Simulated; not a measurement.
# C3H6BCl at 8 levels of theory: results, times and hardware

C3H6BCl (SMILES CC1BC1Cl) has 11 atoms, and is taken here as neutral and with spin multiplicity 1. A run at the CCSD(T)/def2-TZVPP level (250 basis functions) finished in 2.0 min, on 4 threads of an Arm Neoverse V1.

Neighbour distances include: C–Cl 1.76 Å, C–C 1.51 to 1.53 Å, B–C 1.53 Å, C–H 1.09 to 1.10 Å. Single points, run with an electronic-structure code. Hardware for each run: 4 threads of an Arm Neoverse V1.

| Method | Basis | Energy (hartree) | Correlation energy (hartree) | HOMO–LUMO gap (eV) | Dipole (D) | Wall time | Notes |
| --- | --- | --- | --- | --- | --- | --- | --- |
| PBE-D4 | def2-TZVPP (250 functions) | −602.59112 | – | 3.02 | 2.08 | 2.4 s | also forces |
| r²SCAN-D4 | def2-TZVPP (250 functions) | −602.85744 | – | 3.61 | 2.21 | 4.6 s | also forces |
| PBE0-D4 | def2-TZVPP (250 functions) | −602.65292 | – | 5.31 | – | 2.7 s |  |
| ωB97M-V | def2-TZVPP (250 functions) | −602.87969 | – | 9.55 | 2.14 | 11 s | also forces |
| ωB97X-V | def2-TZVPP (250 functions) | −602.87328 | – | 9.92 | – | 7.5 s |  |
| B2PLYP | def2-TZVPP (250 functions) | −602.70672 | – | – | – | 5.5 s | 9 frozen orbitals |
| MP2 | def2-QZVPP (478 functions) | −602.14254 | −0.84712 | – | – | 21 s | 9 frozen orbitals |
| CCSD(T) | def2-TZVPP (250 functions) | −602.15276 | −0.87661 | – | – | 2.0 min | 9 frozen orbitals |

At the same numerical settings on the same kind of machine, r²SCAN-D4/def2-TZVPP took about 1.9 times as long as PBE-D4/def2-TZVPP, and ωB97M-V/def2-TZVPP about 4.4 times. No ratio to PBE-D4/def2-TZVPP is drawn for the other higher levels, since the runs differ in settings.

The CCSD(T)/def2-TZVPP run was launched with `dft run in.yaml --threads 4 --pin off --events-out ev --progress --plain --max-ram 10444MiB`.

Times are wall-clock times, each measured once on a host shared with other jobs, which makes it rough. The times of the program are those of a development build of December 2026. Unless noted, its times include a search for a lower state from other starts. The results hold for the settings shown, and need not be converged.
